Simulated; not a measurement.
# How long does PBE0 take for CH3LiOS?

CH3LiOS (SMILES C=[O+][Li-][SH]) has 7 atoms, and is taken here as neutral and with spin multiplicity 3, which need not be its ground state. A run at the PBE0/def2-TZVPD level (167 basis functions) finished in 7.5 s, on 2 threads of an Arm Neoverse V1. Every run below took under ten seconds.

Neighbour distances include: Li–S 2.20 Å, C–O 1.22 Å, Li–O 1.93 Å, S–H 1.35 Å. Single point, computed with an electronic-structure code. Settings: def2-TZVPD (167 functions); unrestricted. PBE0 took 7.5 s on 2 threads of an Arm Neoverse V1. Result: energy −520.53910 hartree.

Another geometry was used too. Neighbour distances include: Li–S 2.22 Å, C–O 1.22 Å, Li–O 1.77 Å, S–H 1.32 Å. Single point, run with an electronic-structure code. Settings: def2-SVP (70 functions); unrestricted; no search from other starts. r²SCAN-D4 took 3.3 s on 2 threads of an Arm Neoverse V1. Result: energy −520.47693 hartree.

The PBE0/def2-TZVPD run was launched with `dft run input.yaml --threads 2 --pin off --max-ram 4350MiB --events-out events.jsonl --progress --plain --runs-dir runs`.

Times are wall-clock times, each measured once on a shared host, where other jobs can slow it. The times of the program are those of a development build of December 2026. Unless noted, its times include a search for a lower state from other starts. Results belong to these settings; their convergence is not shown here.
